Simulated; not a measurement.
# Al3Cl9: results and run times by method

Al3Cl9 has 12 atoms, and is taken here with a charge of −1 and with spin multiplicity 2. A run at the PBE0-D4/def2-SVP level (216 basis functions) finished in 20 s, on 4 threads of an Arm Neoverse V2. Every run below took under a minute.

Neighbour distances: Al–Cl 2.09 to 2.30 Å. Single points, run with an electronic-structure code. Settings: def2-SVP (216 functions); unrestricted; no search from other starts. Each one ran with 4 threads of an Arm Neoverse V2.

| Method | Energy (hartree) | Wall time | Notes |
| --- | --- | --- | --- |
| PBE-D4 | −4866.19349 | 12 s | started from an earlier run |
| revPBE-D4 | −4867.38465 | 8.5 s | started from an earlier run |
| PBE0-D4 | −4866.61041 | 20 s |  |

No ratio to PBE-D4 is drawn for PBE0-D4, since the runs differ in settings. The highest filled level lies above zero in at least one run, where the extra charge is then held only by the finite basis.

The PBE0-D4 run was launched with `dft run in.yaml --threads 4 --pin off --events-out ev --progress --plain --max-ram 6963MiB`.

Times are wall-clock times, each measured once on a shared host, where other jobs can slow it. The times of the program are those of a development build of December 2026. Results belong to these settings; their convergence is not shown here.
